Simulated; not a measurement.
# What B97M-V and PBE0 cost for C5H8BClO3

C5H8BClO3 (SMILES CC1=CC(C)=[O+][B-](O)(Cl)O1) has 18 atoms, and is taken here as neutral and with spin multiplicity 3, which need not be its ground state. A run at the PBE0-D4/ANO-RCC-VTZP level (416 basis functions) took 8.0 s, on one NVIDIA H100 GPU and 4 threads of an AMD EPYC 7R13 (Zen 3). Every run below took under five minutes.

Neighbour distances include: B–Cl 1.85 Å, C–O 1.25 to 1.26 Å, B–O 1.41 to 1.56 Å, C–C 1.34 to 1.51 Å. The geometry need not be a minimum. Single point, run with an electronic-structure code. Settings: ANO-RCC-VTZP (416 functions); unrestricted. PBE0-D4 took 8.0 s on one NVIDIA H100 GPU and 4 threads of an AMD EPYC 7R13 (Zen 3). Result: energy −907.31579 hartree.

Another geometry was used too. Neighbour distances include: B–Cl 1.85 Å, C–O 1.28 Å, B–O 1.39 to 1.52 Å, C–C 1.39 to 1.48 Å. Single point with forces, run with an electronic-structure code. Settings: 6-31G (110 functions); unrestricted. B97M-V took 69 s on 4 threads of an AMD EPYC 7R13 (Zen 3). Result: energy −905.76565 hartree, dipole 7.58 D.

The PBE0-D4/ANO-RCC-VTZP run was launched with `dft run in.yaml --threads 4 --pin off --events-out ev --progress --plain --max-ram 66560MiB --backend cuda --devices 0, --max-vram 37GiB`.

Times are wall-clock times, each measured once on a host shared with other jobs, which makes it rough. Other jobs may have used the GPU too. The program was a development build of December 2026, and later builds may differ in speed. Unless noted, its times include a search for a lower state from other starts. Results belong to these settings; their convergence is not shown here.
